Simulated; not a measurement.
# Timings for CH6AlN: LDA, CCSD(T) and more

CH6AlN has 9 atoms, and is taken here as neutral and with spin multiplicity 1. A run at the CCSD(T)/def2-TZVPP level (188 basis functions) finished in 18 s, on 2 threads of an Intel Xeon Platinum 8581C (Emerald Rapids).

Neighbour distances include: Al–N 2.00 Å, Al–C 1.95 Å, C–N 1.52 Å, Al–H 1.59 Å. Single points, run with an electronic-structure code. Hardware for each run: 2 threads of an Intel Xeon Platinum 8581C (Emerald Rapids).

| Method | Basis | Energy (hartree) | Correlation energy (hartree) | HOMO–LUMO gap (eV) | Dipole (D) | Wall time | Notes |
| --- | --- | --- | --- | --- | --- | --- | --- |
| LDA | def2-TZVPP (188 functions) | −337.01462 | – | 4.81 | – | 0.65 s |  |
| BLYP-D4 | def2-TZVPP (188 functions) | −338.89225 | – | 4.76 | – | 1.0 s |  |
| B97M-V | def2-TZVPP (188 functions) | −338.86492 | – | 5.33 | – | 3.5 s |  |
| r²SCAN-D4 | def2-TZVPP (188 functions) | −338.84134 | – | 5.58 | 3.46 | 2.0 s | also forces |
| HSE06-D4 | def2-TZVPP (188 functions) | −338.68616 | – | 6.09 | – | 1.4 s |  |
| PBE0-D4 | def2-TZVPP (188 functions) | −338.69839 | – | 6.86 | – | 1.3 s |  |
| r²SCAN0-D4 | def2-TZVPP (188 functions) | −338.82694 | – | 7.33 | – | 1.9 s |  |
| PBE-QIDH | def2-TZVPP (188 functions) | −338.59375 | – | – | – | 2.2 s | 7 frozen orbitals |
| MP2 | def2-QZVPP (364 functions) | −338.28267 | −0.51375 | – | – | 9.5 s | 7 frozen orbitals |
| RPA@PBE | def2-TZVPP (188 functions) | −338.55713 | −0.83411 | – | – | 1.9 s | 7 frozen orbitals |
| CCSD(T) | def2-TZVPP (188 functions) | −338.29261 | −0.53563 | – | – | 18 s | 7 frozen orbitals |

At the same numerical settings on the same kind of machine, PBE-QIDH/def2-TZVPP took about 2.2 times as long as BLYP-D4/def2-TZVPP, RPA@PBE/def2-TZVPP about 1.9 times and CCSD(T)/def2-TZVPP about 18 times. No ratio to BLYP-D4/def2-TZVPP is drawn for r²SCAN-D4/def2-TZVPP or MP2/def2-QZVPP, since the runs differ in settings.

The CCSD(T)/def2-TZVPP run was launched with `dft run in.yaml --threads 2 --pin off --events-out ev --progress --plain --max-ram 4352MiB`.

Times are wall-clock times, each measured once on a shared host, where other jobs can slow it. The times of the program are those of a development build of December 2026. Unless noted, its times include a search for a lower state from other starts. Results belong to these settings; their convergence is not shown here.
